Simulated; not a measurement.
# C3H10OSi: results and run times by method

C3H10OSi (SMILES C[SiH](C)CO) has 15 atoms, and is taken here as neutral and with spin multiplicity 1. A run at the CCSD(T)/def2-TZVPP level (306 basis functions) needed 18 min, on 4 threads of an Arm Neoverse V1.

Neighbour distances include: Si–C 1.87 to 1.89 Å, C–O 1.42 Å, Si–H 1.49 Å, O–H 0.96 Å. Single points, computed with an electronic-structure code. Each one ran with 4 threads of an Arm Neoverse V1.

| Method | Basis | Energy (hartree) | Correlation energy (hartree) | HOMO–LUMO gap (eV) | Dipole (D) | Wall time | Notes |
| --- | --- | --- | --- | --- | --- | --- | --- |
| PBE-D4 | def2-TZVPP (306 functions) | −484.75727 | – | 5.56 | 2.00 | 3.5 s | also forces |
| r²SCAN-D4 | def2-TZVPP (306 functions) | −485.01651 | – | 6.45 | 2.06 | 6.5 s | also forces |
| PBE0-D4 | def2-TZVPP (306 functions) | −484.81031 | – | 7.93 | – | 4.1 s |  |
| ωB97M-V | def2-TZVPP (306 functions) | −485.03150 | – | 11.75 | 2.09 | 16 s | also forces |
| ωB97X-V | def2-TZVPP (306 functions) | −485.05093 | – | 12.27 | – | 11 s |  |
| B2PLYP | def2-TZVPP (306 functions) | −484.86471 | – | – | – | 7.5 s | 9 frozen orbitals |
| MP2 | def2-QZVPP (598 functions) | −484.30308 | −0.96456 | – | – | 45 s | 9 frozen orbitals |
| CCSD(T) | def2-TZVPP (306 functions) | −484.31372 | −0.99364 | – | – | 18 min | 9 frozen orbitals |

On like hardware and at like settings, r²SCAN-D4/def2-TZVPP took about 1.9 times as long as PBE-D4/def2-TZVPP, and ωB97M-V/def2-TZVPP about 4.6 times. No ratio to PBE-D4/def2-TZVPP is drawn for the other higher levels, since the runs differ in settings.

The CCSD(T)/def2-TZVPP run was launched with `dft run in.yaml --threads 4 --pin off --events-out ev --progress --plain --max-ram 10444MiB`.

Times are wall-clock times, each measured once on a host shared with other jobs, which makes it rough. The program was a development build of December 2026, and later builds may differ in speed. Unless noted, its times include a search for a lower state from other starts. The results hold for the settings shown, and need not be converged.
